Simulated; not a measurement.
# What PBE and CCSDT(Q) cost for Ge2F

Ge2F has 3 atoms, and is taken here with a charge of +1 and with spin multiplicity 3, which need not be its ground state. A run at the CCSDT(Q)/cc-pVDZ level (68 basis functions) needed 79 s, on 1 thread of an Intel Xeon Platinum 8259CL (Cascade Lake). Every run below took under five minutes.

Neighbour distances: Ge–Ge 2.41 Å, Ge–F 2.01 Å. Single points, run with an electronic-structure code. Settings: cc-pVDZ (68 functions); unrestricted. Each one ran with 1 thread of an Intel Xeon Platinum 8259CL (Cascade Lake).

| Method | Energy (hartree) | Correlation energy (hartree) | Wall time | Notes |
| --- | --- | --- | --- | --- |
| PBE | −4252.78650 | – | 3.1 s |  |
| B97M-V | −4252.67344 | – | 10 s |  |
| r²SCAN | −4253.42942 | – | 7.5 s | also forces |
| HF | −4249.84223 | – | 13 s |  |
| B3LYP | −4253.58874 | – | 5.5 s |  |
| CAM-B3LYP | −4253.70728 | – | 6.0 s |  |
| PBE0 | −4252.87715 | – | 6.0 s | also forces |
| B2PLYP | −4252.59584 | – | 10 s | 29 frozen orbitals |
| MP2 | −4250.14671 | −0.30448 | 6.5 s | 29 frozen orbitals |
| RPA@PBE | −4250.30229 | −0.51324 | 4.2 s | 29 frozen orbitals |
| CCSD(T) | −4250.18261 | −0.34039 | 34 s | 29 frozen orbitals; also forces |
| CCSDT(Q) | −4250.18535 | −0.34311 | 79 s | 29 frozen orbitals |

No ratio to PBE is drawn for the higher levels, because of different settings or searches for a lower state. MP2 gives 89 % of the correlation energy of CCSD(T).

The CCSDT(Q) run was launched with `dft run in.yaml --threads 1 --pin off --events-out ev --progress --plain --max-ram 2393MiB`.

Times are wall-clock times, each measured once on a shared host, where other jobs can slow it. The program was a development build of December 2026, and later builds may differ in speed. Unless noted, its times include a search for a lower state from other starts. Results belong to these settings; their convergence is not shown here.
